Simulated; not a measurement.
What r²SCAN and PBE0 cost for GaH2SO

GaH2SO (SMILES [OH][Ga+][SH]) has 5 atoms, and is taken here with a charge of +1 and with spin multiplicity 3, which need not be its ground state. A run at the PBE0/def2-TZVPD level (158 basis functions) finished in 13 s, on 1 thread of an Intel Xeon Platinum 8375C (Ice Lake). Every run below took under a minute.

Neighbour distances: Ga–S 2.12 Å, Ga–O 1.71 Å, S–H 1.36 Å, O–H 0.97 Å. Single point, computed with an electronic-structure code. Settings: def2-TZVPD (158 functions); unrestricted. PBE0 took 13 s on 1 thread of an Intel Xeon Platinum 8375C (Ice Lake). Result: energy −2398.66607 hartree.

Another geometry was used too. Neighbour distances: Ga–S 2.22 Å, Ga–O 1.69 Å, S–H 1.35 Å, O–H 0.96 Å. Single point, computed with an electronic-structure code. Settings: def2-SVP (74 functions); unrestricted; no search from other starts. r²SCAN-D4 took 2.3 s on 1 thread of an Intel Xeon Platinum 8375C (Ice Lake). Result: energy −2398.61105 hartree.

The PBE0/def2-TZVPD run was launched with:
    dft run input.yaml --threads 1 --pin off --max-ram 2610MiB --events-out events.jsonl --progress --plain --runs-dir runs

Times are wall-clock times, each measured once on a host shared with other jobs, which makes it rough. The program was a development build of December 2026, and later builds may differ in speed. Unless noted, its times include a search for a lower state from other starts. Results belong to these settings; their convergence is not shown here.
